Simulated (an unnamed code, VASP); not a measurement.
# ScCu3As2: PBEsol and r²SCAN

The system is a crystal of composition ScCu3As2. A relaxation of cell and atoms at the r²SCAN+rVV10 level (6 atoms, 6×6×4 k mesh) finished in 96 s in the unnamed code, on 2 threads of an AMD EPYC 7R13 (Zen 3).

Starting cell: 6 atoms, space group P-3m1, edges of 4.752, 4.752 and 5.675 Å, angles of 90°, 90° and 120°, 18.50 Å³ per atom. Relaxation of cell and atoms, run with the unnamed code. Settings: plane waves to 500 eV with PAW; a 6×6×4 k mesh; no spin polarisation. r²SCAN+rVV10 took 96 s on 2 threads of an AMD EPYC 7R13 (Zen 3). Result: relaxed volume 19.02 Å³/atom, no gap.

The cell is the same as at the start above. Single point with forces and stress, run with VASP 6.6.1. Settings: plane waves to 600 eV with PAW (As, Cu, Sc_sv); a 6×6×4 k mesh; no spin polarisation; PBEsol. Result: no gap, pressure 0.4 GPa, largest force 0.056 eV/Å.

The r²SCAN+rVV10 run was launched with `dft run input.yaml --threads 2 --pin off --max-ram 29491MiB --backend cpu --events-out ev --progress --plain --runs-dir out`.

Times are wall-clock times, each measured once on a host shared with other jobs, which makes it rough. The times of the unnamed code are those of a development build of December 2026. Results belong to these settings; their convergence is not shown here.
